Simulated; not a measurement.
How long does r²SCAN take for NH2SO?

NH2SO (SMILES O[N]S) has 5 atoms, and is taken here as neutral and with spin multiplicity 2. A run at the r²SCAN-D4/def2-SVP level (56 basis functions) took 2.9 s, on 1 thread of an Intel Xeon at 2.5 GHz (Skylake/Cascade Lake). Every run below took under ten seconds.

Neighbour distances: N–S 1.63 Å, N–O 1.39 Å, S–H 1.34 Å, O–H 0.97 Å. Single points, computed with an electronic-structure code. Settings: unrestricted. Each one ran with 1 thread of an Intel Xeon at 2.5 GHz (Skylake/Cascade Lake).

Method     Basis                    Energy (hartree)  Wall time  Notes
r²SCAN-D4  def2-SVP (56 functions)  −528.93610        2.9 s      no search from other starts
HF         STO-3G (21 functions)    −521.84213        0.48 s

No cost ratio is given, since the runs differ in settings.

The r²SCAN-D4/def2-SVP run was launched with:
    dft run input.yaml --threads 1 --pin off --max-ram 2610MiB --events-out events.jsonl --progress --plain --runs-dir runs

Each time is the wall time of a single run on a host shared with other jobs, which makes it rough. The program was a development build of December 2026, and later builds may differ in speed. Unless noted, its times include a search for a lower state from other starts. Results belong to these settings; their convergence is not shown here.
